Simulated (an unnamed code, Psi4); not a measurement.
How long does CCSD(T) take for GaH5O?

GaH5O has 7 atoms, and is taken here with a charge of +1 and with spin multiplicity 2. A run at the CCSD(T)/def2-TZVPP level (149 basis functions) needed 58 s in the unnamed code, on 4 threads of an Intel Xeon at 2.5 GHz, building on an earlier run.

Neighbour distances: Ga–O 2.18 Å, Ga–H 1.57 to 1.58 Å, O–H 0.97 Å. Single points, run with the unnamed code. Settings: unrestricted. Each run used 4 threads of an Intel Xeon at 2.5 GHz.

Method     Basis                       Energy (hartree)  Correlation energy (hartree)  Wall time  Notes
PBE-D4     def2-TZVP (109 functions)   −2002.35309       –                             1.5 s      no search from other starts; started from an earlier run
r²SCAN-D4  def2-TZVP (109 functions)   −2002.68167       –                             2.9 s      no search from other starts; started from an earlier run
PBE0-D4    def2-TZVP (109 functions)   −2002.38977       –                             5.5 s
CCSD(T)    def2-TZVPP (149 functions)  −2001.20619       −0.51982                      58 s       10 frozen orbitals; no search from other starts; started from an earlier run

No ratio to PBE-D4/def2-TZVP is drawn for r²SCAN-D4/def2-TZVP, PBE0-D4/def2-TZVP or CCSD(T)/def2-TZVPP, because of different settings or a start from an earlier run.

Another geometry was used too. Neighbour distances: Ga–O 2.11 Å, Ga–H 1.55 Å, O–H 0.97 Å. Single points, computed with Psi4 1.11. Settings: aug-cc-pVDZ (104 functions); unrestricted. Each run used 1 thread of an AMD EPYC 9R45 (Zen 5).

Method      Energy (hartree)  Correlation energy (hartree)  Notes
DSD-PBEP86  −2001.65804       –                             10 frozen orbitals; density fitting for correlation
MP3         −2000.96044       −0.32583                      10 frozen orbitals

The CCSD(T)/def2-TZVPP run was launched with:
    dft run in.yaml --threads 4 --pin off --events-out ev --progress --plain --max-ram 3916MiB

Times are wall-clock times, each measured once on a shared host, where other jobs can slow it. The times of the unnamed code are those of a development build of December 2026. Unless noted, its times include a search for a lower state from other starts. The results hold for the settings shown, and need not be converged.
